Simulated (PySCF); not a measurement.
What B97-2 and PBE0 cost for CH11NSi3

CH11NSi3 (SMILES N[SiH2][SiH2]C[SiH3]) has 16 atoms, and is taken here as neutral and with spin multiplicity 1. An NMR calculation at the PBE0/pcSseg-1 level (161 basis functions) took 20 s in PySCF, on 1 thread of an Intel Xeon Platinum 8375C (Ice Lake). Every run below took under five minutes.

Neighbour distances include: Si–Si 2.34 Å, Si–N 1.74 Å, Si–C 1.88 to 1.89 Å, Si–H 1.50 to 1.51 Å. NMR calculations, run with PySCF 2.14.0 (with in-house routines). Settings: density fitting. Each run used 1 thread of an Intel Xeon Platinum 8375C (Ice Lake).

Method  Basis                     Mean C shielding (ppm)  Mean H shielding (ppm)  HOMO–LUMO gap (eV)  Wall time  Notes
B97-2   pcSseg-2 (355 functions)  199.9                   28.72                   6.59                62 s
PBE0    pcSseg-1 (161 functions)  202.9                   28.66                   7.06                20 s       also field gradients

No ratio is drawn from the two times, since the runs differ in settings.

Times are wall-clock times, each measured once on a host shared with other jobs, which makes it rough. Results belong to these settings; their convergence is not shown here.
